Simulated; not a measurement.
Si5N: results and run times by method

The system is a crystal of composition Si5N. A run at the r²SCAN level (6 atoms, 12×12×4 k mesh) took 13 s, on 1 thread of an AMD EPYC 9R45 (Zen 5). Every run below took under five minutes.

Cell: 6 atoms, space group P3m1, edges of 3.710, 3.710 and 8.611 Å, angles of 90°, 90° and 120°, 17.10 Å³ per atom. Single points with forces and stress, computed with an electronic-structure code. Settings: a 12×12×4 k mesh; no spin polarisation. Hardware for each run: 1 thread of an AMD EPYC 9R45 (Zen 5).

Method  Basis        Gap (eV)  Pressure (GPa)  Largest force (eV/Å)  Wall time  Notes
PBE     PAW, 420 eV  none      0.0             0.002                 1.7 min    also bands on a path, DOS, Bader charges, populations and fields on a grid
r²SCAN  PAW, 500 eV  none      −1.6            0.253                 13 s

No cost ratio is given, since the runs differ in settings.

The r²SCAN run was launched with:
    dft run input.yaml --threads 1 --pin off --max-ram 2560MiB --backend cpu --events-out ev --progress --plain --runs-dir out

Times are wall-clock times, each measured once on a host shared with other jobs, which makes it rough. The program was a development build of December 2026, and later builds may differ in speed. The results hold for the settings shown, and need not be converged.
